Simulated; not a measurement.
# NHS: results and run times by method

NHS has 3 atoms, and is taken here as neutral and with spin multiplicity 5, which need not be its ground state. A run at the CCSD(T)/def2-QZVPP level (157 basis functions) finished in 1.8 min, on 4 threads of an Arm Neoverse N1.

Neighbour distances: N–S 1.63 Å, S–H 1.35 Å. Single points, computed with an electronic-structure code. Settings: unrestricted.

| Method | Basis | Energy (hartree) | Correlation energy (hartree) | Dipole (D) | Wall time | Hardware | Notes |
| --- | --- | --- | --- | --- | --- | --- | --- |
| LDA | cc-pVDZ (37 functions) | −451.33111 | – | – | 1.6 s | 1 thread, AMD EPYC 7R13 (Zen 3) |  |
| PBE | cc-pVDZ (37 functions) | −452.94228 | – | – | 1.9 s | 1 thread, AMD EPYC 7R13 (Zen 3) |  |
| r²SCAN | cc-pVDZ (37 functions) | −453.12680 | – | 0.88 | 3.6 s | 1 thread, AMD EPYC 7R13 (Zen 3) | also forces |
| HF | cc-pVDZ (37 functions) | −452.26531 | – | – | 0.55 s | 1 thread, AMD EPYC 7R13 (Zen 3) |  |
| B3LYP | cc-pVDZ (37 functions) | −453.19346 | – | – | 1.2 s | 1 thread, AMD EPYC 7R13 (Zen 3) |  |
| PBE0 | cc-pVDZ (37 functions) | −452.98018 | – | 0.90 | 1.3 s | 1 thread, AMD EPYC 7R13 (Zen 3) | also forces |
| ωB97M-V | cc-pVDZ (37 functions) | −453.12894 | – | 0.94 | 4.3 s | 1 thread, AMD EPYC 7R13 (Zen 3) | also forces |
| B2PLYP | cc-pVDZ (37 functions) | −452.98279 | – | – | 1.3 s | 1 thread, AMD EPYC 7R13 (Zen 3) | 6 frozen orbitals |
| RPA@PBE | cc-pVDZ (37 functions) | −452.64085 | −0.39750 | – | 3.6 s | 1 thread, AMD EPYC 7R13 (Zen 3) | 6 frozen orbitals |
| CCSD(T) | cc-pVDZ (37 functions) | −452.51660 | −0.25129 | – | 3.6 s | 1 thread, AMD EPYC 7R13 (Zen 3) | 6 frozen orbitals; also forces |
| CCSD(T) | def2-QZVPP (157 functions) | −452.68909 | −0.35577 | – | 1.8 min | 4 threads, Arm Neoverse N1 | 6 frozen orbitals |
| CCSDT(Q) | cc-pVDZ (37 functions) | −452.51805 | −0.25273 | – | 12 s | 1 thread, AMD EPYC 7R13 (Zen 3) | 6 frozen orbitals |
| CCSDTQ | cc-pVDZ (37 functions) | −452.51807 | −0.25275 | – | 44 s | 1 × NVIDIA H100 + 2 threads, AMD EPYC 7R13 (Zen 3) | 6 frozen orbitals |

No ratio to PBE/cc-pVDZ is drawn for the higher levels, because of different hardware or settings or searches for a lower state. CCSDTQ/cc-pVDZ lies 1.47 millihartree below CCSD(T)/cc-pVDZ.

The CCSD(T)/def2-QZVPP run was launched with `dft run in.yaml --threads 4 --pin off --events-out ev --progress --plain --max-ram 9574MiB`.

Each time is the wall time of a single run on a host shared with other jobs, which makes it rough. Other jobs may have used the GPU too. The program was a development build of December 2026, and later builds may differ in speed. Unless noted, its times include a search for a lower state from other starts. The results hold for the settings shown, and need not be converged.
